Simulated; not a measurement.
# TaH2OClF4 at 2 levels of theory: results, times and hardware

TaH2OClF4 has 9 atoms, and is taken here as neutral and with spin multiplicity 1. A geometry optimisation at the PBE0/def2-SVP level (130 basis functions) finished in 38 s, on 4 threads of an Arm Neoverse V2. Every run below took under a minute.

Neighbour distances at the start: Ta–Cl 2.44 Å, Ta–F 1.84 to 1.87 Å, O–H 0.97 to 0.98 Å. No bond of normal length joins TaClF4 and H2O, which come within 2.58 Å. Geometry optimisation, computed with an electronic-structure code. Settings: def2-SVP (130 functions); core potential. PBE0 took 38 s on 4 threads of an Arm Neoverse V2. Result: energy −992.24696 hartree, dipole 4.76 D.

Neighbour distances at the start: Ta–Cl 2.35 Å, Ta–F 1.86 to 1.91 Å, O–H 0.98 to 0.99 Å. No bond of normal length joins TaClF4 and H2O, which come within 2.12 Å. Geometry optimisation, run with an electronic-structure code. Settings: def2-SVP (130 functions); core potential. PBE took 27 s on 4 threads of an Arm Neoverse V2. Result: energy −992.27234 hartree, dipole 4.46 D.

The PBE0 run was launched with `dft run input.yaml --threads 4 --pin off --max-ram 5120MiB --backend cpu --events-out ev --progress --plain --runs-dir out`.

Each time is the wall time of a single run on a host shared with other jobs, which makes it rough. The times of the program are those of a development build of December 2026. Unless noted, its times include a search for a lower state from other starts. The results hold for the settings shown, and need not be converged.
